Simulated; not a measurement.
How long does CCSD(T) take for C4H5B2Br?

C4H5B2Br (SMILES BC1=CB(Br)C=C1) has 12 atoms, and is taken here as neutral and with spin multiplicity 1. A run at the CCSD(T)/def2-SVP level (141 basis functions) needed 2.1 min, on 2 threads of an AMD EPYC (Zen 3). Every run below took under five minutes.

Neighbour distances include: B–Br 1.89 Å, C–C 1.35 to 1.52 Å, B–C 1.54 to 1.59 Å, C–H 1.09 to 1.10 Å. Single points, run with an electronic-structure code. Each run used 2 threads of an AMD EPYC (Zen 3).

Method   Basis                       Energy (hartree)  Correlation energy (hartree)  Wall time  Notes
MP2      def2-TZVPP (304 functions)  −2777.30235       −1.08039                      56 s       15 frozen orbitals
CCSD(T)  def2-SVP (141 functions)    −2776.67010       −0.98257                      2.1 min    15 frozen orbitals

No cost ratio is given, since the runs differ in settings.

Another geometry was used too. Neighbour distances include: B–Br 1.86 Å, C–C 1.34 to 1.50 Å, B–C 1.54 to 1.58 Å, C–H 1.08 Å. Single point, run with an electronic-structure code. Settings: def2-SVP (141 functions); no search from other starts. r²SCAN-D4 took 7.2 s on 2 threads of an AMD EPYC (Zen 3). Result: energy −2778.65612 hartree, HOMO–LUMO gap 1.87 eV.

The CCSD(T)/def2-SVP run was launched with:
    dft run input.yaml --threads 2 --pin off --max-ram 5220MiB --events-out events.jsonl --progress --plain --runs-dir runs

Each time is the wall time of a single run on a host shared with other jobs, which makes it rough. The times of the program are those of a development build of December 2026. Unless noted, its times include a search for a lower state from other starts. Results belong to these settings; their convergence is not shown here.
